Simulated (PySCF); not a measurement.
Timings for C5H10Se: PBE0 and B3LYP

C5H10Se (SMILES C=CC([SeH])CC) has 16 atoms, and is taken here as neutral and with spin multiplicity 1. A TDDFT calculation at the B3LYP/aug-cc-pVDZ level (241 basis functions) finished in 23 s in PySCF, on 1 thread of an Intel Xeon 6975P-C (Granite Rapids).

Neighbour distances: C–Se 2.02 Å, C–C 1.32 to 1.52 Å, Se–H 1.45 Å, C–H 1.08 to 1.09 Å. TDDFT calculations with polarisability, run with PySCF 2.14.0 (with in-house routines). Settings: density fitting. Each run used 1 thread of an Intel Xeon 6975P-C (Granite Rapids).

Method  Basis                        Lowest singlet excitation (eV)  HOMO–LUMO gap (eV)  Wall time  Notes
B3LYP   aug-cc-pVDZ (241 functions)  4.50                            5.47                23 s       1 singlet and 5 triplets; Tamm–Dancoff
PBE0    def2-SVPD (221 functions)    4.62                            5.96                28 s       6 singlets and 2 triplets; also fields on a grid

No ratio is drawn from the two times, since the runs differ in settings.

Times are wall-clock times, each measured once on a host shared with other jobs, which makes it rough. Results belong to these settings; their convergence is not shown here.
